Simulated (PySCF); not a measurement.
# Timings for C3H7OPSi: PBE, B3LYP and more

C3H7OPSi (SMILES P[SiH2]C1=COC1) has 13 atoms, and is taken here as neutral and with spin multiplicity 1. An NMR calculation at the B3LYP/pcSseg-1 level (151 basis functions) needed 15 s in PySCF, on 1 thread of an Arm Neoverse V1. Every run below took under a minute.

Neighbour distances include: Si–P 2.27 Å, Si–C 1.84 Å, C–O 1.36 to 1.45 Å, C–C 1.35 to 1.52 Å. NMR calculations, computed with PySCF 2.14.0 (with in-house routines). Settings: pcSseg-1 (151 functions); density fitting. Hardware for each run: 1 thread of an Arm Neoverse V1.

| Method | Mean C shielding (ppm) | Mean H shielding (ppm) | HOMO–LUMO gap (eV) | Wall time |
| --- | --- | --- | --- | --- |
| LDA | 53.6 | 26.25 | 4.48 | 18 s |
| PBE | 57.6 | 26.76 | 4.50 | 22 s |
| B3LYP | 53.9 | 27.07 | 6.15 | 15 s |
| PBE0 | 60.4 | 26.89 | 6.59 | 14 s |
| WP04 | 46.9 | 27.59 | 5.60 | 15 s |

At the same numerical settings on the same kind of machine, PBE0 took about 0.67 times as long as PBE. A ratio under one can come from fewer iterations or a quieter host.

Times are wall-clock times, each measured once on a shared host, where other jobs can slow it. The results hold for the settings shown, and need not be converged.
